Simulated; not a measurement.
# Timings for AuGe2: PBE, PBE0 and more

AuGe2 has 3 atoms, and is taken here as neutral and with spin multiplicity 2. A run at the PBE0-D4/def2-TZVP level (136 basis functions) took 7.0 s, on 4 threads of an Arm Neoverse V1, building on an earlier run.

Neighbour distances: Au–Ge 2.53 Å, Ge–Ge 2.66 Å. Single points, computed with an electronic-structure code. Settings: def2-TZVP (136 functions); unrestricted; no search from other starts; core potential; started from an earlier run. Hardware for each run: 4 threads of an Arm Neoverse V1.
- PBE-D4: 2.8 s; energy −4289.18518 hartree
- r²SCAN-D4: 8.5 s; energy −4289.79304 hartree
- PBE0-D4: 7.0 s; energy −4289.22549 hartree

No ratio to PBE-D4 is drawn for r²SCAN-D4 or PBE0-D4, because of a start from an earlier run.

The PBE0-D4 run was launched with `dft run in.yaml --threads 4 --pin off --events-out ev --progress --plain --max-ram 3916MiB`.

Times are wall-clock times, each measured once on a shared host, where other jobs can slow it. The times of the program are those of a development build of December 2026. Results belong to these settings; their convergence is not shown here.
